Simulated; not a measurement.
# What revPBE and PBE0 cost for BH3OF

BH3OF has 6 atoms, and is taken here as neutral and with spin multiplicity 2. A geometry optimisation at the PBE0/6-31G* level (51 basis functions) finished in 37 s, on 1 thread of an Intel Xeon 6975P-C (Granite Rapids).

Neighbour distances at the start: B–F 1.32 Å, O–H 0.98 Å, B–H 1.20 Å. No bond of normal length joins BH2F and HO, which come within 2.37 Å. Geometry optimisation, run with an electronic-structure code. Settings: 6-31G* (51 functions); unrestricted. PBE0 took 37 s on 1 thread of an Intel Xeon 6975P-C (Granite Rapids). Result: energy −201.43080 hartree, dipole 2.75 D.

Neighbour distances at the start: B–F 1.33 Å, O–H 0.99 Å, B–H 1.22 Å. No bond of normal length joins BH2F and HO, which come within 2.36 Å. Geometry optimisation, run with an electronic-structure code. Settings: def2-SVP (57 functions); unrestricted. revPBE-D4 took 25 s on 1 thread of an Intel Xeon 6975P-C (Granite Rapids). Result: energy −201.52423 hartree, dipole 0.83 D.

The PBE0/6-31G* run was launched with `dft run input.yaml --threads 1 --pin off --max-ram 2048MiB --backend cpu --events-out ev --progress --plain --runs-dir out`.

Each time is the wall time of a single run on a host shared with other jobs, which makes it rough. The program was a development build of December 2026, and later builds may differ in speed. Unless noted, its times include a search for a lower state from other starts. The results hold for the settings shown, and need not be converged.
